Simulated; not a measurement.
Timings for CH3BClLiSi: HF and r²SCAN

CH3BClLiSi has 8 atoms, and is taken here as neutral and with spin multiplicity 1. A run at the r²SCAN-D4/def2-SVP level (88 basis functions) took 6.7 s, on 1 thread of an AMD EPYC (Zen 3). Every run below took under ten seconds.

Neighbour distances include: B–Cl 1.76 Å, Si–C 1.81 Å, Li–Si 2.43 Å, B–C 1.48 Å. Single points, run with an electronic-structure code. Each one ran with 1 thread of an AMD EPYC (Zen 3).

Method     Basis                    Energy (hartree)  Wall time  Notes
r²SCAN-D4  def2-SVP (88 functions)  −821.58255        6.7 s      no search from other starts
HF         STO-3G (36 functions)    −811.01771        0.95 s

No ratio is drawn from the two times, since the runs differ in settings.

The r²SCAN-D4/def2-SVP run was launched with:
    dft run input.yaml --threads 1 --pin off --max-ram 2610MiB --events-out events.jsonl --progress --plain --runs-dir runs

Each time is the wall time of a single run on a shared host, where other jobs can slow it. The times of the program are those of a development build of December 2026. Unless noted, its times include a search for a lower state from other starts. The results hold for the settings shown, and need not be converged.
